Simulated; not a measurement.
# What HF and r²SCAN cost for SnSiNH7O

SnSiNH7O has 11 atoms, and is taken here as neutral and with spin multiplicity 1. A run at the r²SCAN-D4/def2-SVP level (107 basis functions) needed 2.1 s, on 2 threads of an Arm Neoverse V2. Every run below took under ten seconds.

Neighbour distances include: Si–O 1.66 Å, Si–N 1.70 Å, Si–H 1.46 to 1.47 Å, O–H 0.96 Å. No bond of normal length joins SiNH5O, Sn, H and H, which come within 2.02 Å. Single points, run with an electronic-structure code. Each one ran with 2 threads of an Arm Neoverse V2.
- r²SCAN-D4 (def2-SVP, 107 functions; no search from other starts; core potential): 2.1 s; energy −637.68179 hartree
- HF (STO-3G, 53 functions): 0.48 s; energy −6380.25989 hartree

No ratio is drawn from the two times, since the runs differ in settings.

The r²SCAN-D4/def2-SVP run was launched with `dft run input.yaml --threads 2 --pin off --max-ram 4350MiB --events-out events.jsonl --progress --plain --runs-dir runs`.

Each time is the wall time of a single run on a shared host, where other jobs can slow it. The times of the program are those of a development build of December 2026. Unless noted, its times include a search for a lower state from other starts. Results belong to these settings; their convergence is not shown here.
